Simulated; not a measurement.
# Timings for C2H6InO: PBE0 and PBE0-DH

C2H6InO has 10 atoms, and is taken here with a charge of +1 and with spin multiplicity 1. A run at the PBE0-DH/x2c-TZVPPall level (237 basis functions) needed 21 s, on 4 threads of an Arm Neoverse V1. Every run below took under a minute.

Neighbour distances: In–O 2.00 Å, In–C 2.11 to 2.13 Å, O–H 0.96 Å, C–H 1.09 Å. Single point with forces, computed with an electronic-structure code. Settings: x2c-TZVPPall (237 functions). PBE0-DH (21 frozen orbitals) took 21 s on 4 threads of an Arm Neoverse V1. Result: energy −6035.13876 hartree.

Another geometry was used too. Neighbour distances: In–O 1.77 Å, In–C 2.22 to 2.26 Å, O–H 0.95 Å, C–H 0.82 to 1.27 Å. The geometry need not be a minimum. Single point, run with an electronic-structure code. Settings: def2-SVP (98 functions); core potential. PBE0 took 0.55 s on 4 threads of an Arm Neoverse V1. Result: energy −344.28101 hartree.

The PBE0-DH/x2c-TZVPPall run was launched with `dft run in.yaml --threads 4 --pin off --events-out ev --progress --plain --max-ram 10444MiB`.

Times are wall-clock times, each measured once on a host shared with other jobs, which makes it rough. The program was a development build of December 2026, and later builds may differ in speed. Unless noted, its times include a search for a lower state from other starts. Results belong to these settings; their convergence is not shown here.
